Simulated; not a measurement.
# AlBSnH3F2: results and run times by method

AlBSnH3F2 has 8 atoms, and is taken here with a charge of +1 and with spin multiplicity 1. A run at the r²SCAN-D4/def2-SVP level (101 basis functions) needed 2.1 s, on 2 threads of an Intel Xeon Platinum 8259CL (Cascade Lake). Every run below took under ten seconds.

Neighbour distances: Sn–F 2.42 Å, Al–F 1.64 to 1.81 Å, Al–B 2.13 Å, B–H 1.18 to 1.25 Å. Single points, run with an electronic-structure code. Each one ran with 2 threads of an Intel Xeon Platinum 8259CL (Cascade Lake).
- r²SCAN-D4 (def2-SVP, 101 functions; no search from other starts; core potential): 2.1 s; energy −682.59755 hartree, HOMO–LUMO gap 1.49 eV
- HF (STO-3G, 54 functions): 1.1 s; energy −6424.34212 hartree

No cost ratio is given, since the runs differ in settings.

The r²SCAN-D4/def2-SVP run was launched with `dft run input.yaml --threads 2 --pin off --max-ram 4350MiB --events-out events.jsonl --progress --plain --runs-dir runs`.

Each time is the wall time of a single run on a host shared with other jobs, which makes it rough. The times of the program are those of a development build of December 2026. Unless noted, its times include a search for a lower state from other starts. Results belong to these settings; their convergence is not shown here.
